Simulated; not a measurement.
Timings for Ga47GeO72: r²SCAN and HSE06

The system is a supercell of composition Ga47GeO72 with a charge of +2 per cell. A run at the HSE06 level (120 atoms, 1×1×1 shifted k mesh) finished in 2.3 min, on one NVIDIA GB200 GPU and 8 threads of an Arm Neoverse V2. Every run below took under five minutes.

Cell: 120 atoms, edges of 12.277, 9.142 and 11.621 Å, angles of 90°, 103.7° and 90°, 10.56 Å³ per atom. Single points with forces, populations and analysis of states, computed with an electronic-structure code. Settings: a 1×1×1 shifted k mesh; spin-polarised; symmetry off. Each one ran with one NVIDIA GB200 GPU and 8 threads of an Arm Neoverse V2.

Method  Basis        Gap (eV)  Largest force (eV/Å)  Net moment (μB)  Wall time
r²SCAN  PAW, 500 eV  0.05      0.136                 0.99             9.3 s
HSE06   PAW, 420 eV  0.20      0.244                 1.00             2.3 min

No cost ratio is given, since the runs differ in settings. At one k point in this cell, the results of HSE06 may be off.

The HSE06 run was launched with:
    dft run in.yaml --threads 8 --pin off --max-ram 118750MiB --runs-dir r --events-out ev --progress --plain --backend cuda --devices 0, --max-vram 170GiB

Times are wall-clock times, each measured once on a shared host, where other jobs can slow it. Other jobs may have used the GPU too. The program was a development build of December 2026, and later builds may differ in speed. With spin, its times can include a search for a lower state. Gaps lie between the cell's highest filled and lowest empty level on the k mesh. The results hold for the settings shown, and need not be converged.
